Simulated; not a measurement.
# NaNH2SO: results and run times by method

NaNH2SO has 6 atoms, and is taken here as neutral and with spin multiplicity 1. A run at the r²SCAN-D4/def2-SVP level (71 basis functions) finished in 1.9 s, on 2 threads of an Arm Neoverse V1.

Neighbour distances include: Na–S 2.85 Å, S–O 1.45 Å, N–S 1.53 Å, Na–O 2.12 Å. Single points, run with an electronic-structure code. Each one ran with 2 threads of an Arm Neoverse V1.

| Method | Basis | Energy (hartree) | Wall time | Notes |
| --- | --- | --- | --- | --- |
| r²SCAN-D4 | def2-SVP (71 functions) | −691.14831 | 1.9 s | no search from other starts |
| HF | STO-3G (30 functions) | −681.45680 | 0.14 s |  |

No cost ratio is given, since the runs differ in settings.

The r²SCAN-D4/def2-SVP run was launched with `dft run input.yaml --threads 2 --pin off --max-ram 4350MiB --events-out events.jsonl --progress --plain --runs-dir runs`.

Each time is the wall time of a single run on a shared host, where other jobs can slow it. The program was a development build of December 2026, and later builds may differ in speed. Unless noted, its times include a search for a lower state from other starts. The results hold for the settings shown, and need not be converged.
